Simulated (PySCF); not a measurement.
# BNH4S: results and run times by method

The system is BNH4S in a periodic box. A run at the G₀W₀@PBE0 level (7 atoms, 1×1×1 k mesh) finished in 29 s in PySCF, on 2 threads of an Intel Xeon at 2.7 GHz, building on an earlier run. Every run below took under a minute.

Cell: 7 atoms, edges of 13.000, 12.000 and 12.000 Å, angles of 90°. Single points, computed with PySCF 2.14.0. Settings: Gaussian basis pob-tzvp-rev2 (all-electron); a 1×1×1 k mesh; no spin polarisation; integrals read from an earlier run. Hardware for each run: 2 threads of an Intel Xeon at 2.7 GHz.
- RPA@PBE (7 frozen bands; time includes a second solve with a finite-size correction): 32 s; correlation energy −2.112 eV/atom
- G₀W₀@PBE0 (7 frozen bands): 29 s; gap 12.33 eV

No ratio is drawn from the two times, because of a start from an earlier run. The 12.33 eV of G₀W₀@PBE0 is a quasiparticle gap; its starting point has 8.48 eV.

The G₀W₀@PBE0 run was launched with `OMP_NUM_THREADS=2 python -u run.py > log`.

Times are wall-clock times, each measured once on a host shared with other jobs, which makes it rough. Gaps lie between the cell's highest filled and lowest empty level on the k mesh. Results belong to these settings; their convergence is not shown here.
